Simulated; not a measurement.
# Zn48O47: results and run times by method

The system is a supercell of composition Zn48O47. A run at the HSE06 level (95 atoms, 1×1×1 k mesh) needed 72 s, on one NVIDIA H100 GPU and 4 threads of an AMD EPYC 7R13 (Zen 3). Every run below took under five minutes.

Cell: 95 atoms, edges of 9.690, 11.189 and 10.429 Å, angles of 90°, 11.90 Å³ per atom. Single points with forces, populations and analysis of states, run with an electronic-structure code. Settings: no spin polarisation. Each one ran with one NVIDIA H100 GPU and 4 threads of an AMD EPYC 7R13 (Zen 3).

| Method | Basis | k mesh | Gap (eV) | Largest force (eV/Å) | Wall time | Notes |
| --- | --- | --- | --- | --- | --- | --- |
| PBE | PAW, 420 eV | 1×1×1 shifted | 1.83 | 0.184 | 11 s | symmetry off |
| r²SCAN | PAW, 500 eV | 1×1×1 shifted | 2.17 | 0.018 | 13 s | symmetry off |
| HSE06 | PAW, 420 eV | 1×1×1 | 2.76 | 0.422 | 72 s |  |

No ratio to PBE is drawn for r²SCAN or HSE06, since the runs differ in settings.

The HSE06 run was launched with `dft run in.yaml --threads 4 --pin off --max-ram 61750MiB --runs-dir r --events-out ev --progress --plain --backend cuda --devices 0, --max-vram 37GiB`.

Each time is the wall time of a single run on a host shared with other jobs, which makes it rough. Other jobs may have used the GPU too. The program was a development build of December 2026, and later builds may differ in speed. Gaps lie between the cell's highest filled and lowest empty level on the k mesh. Results belong to these settings; their convergence is not shown here.
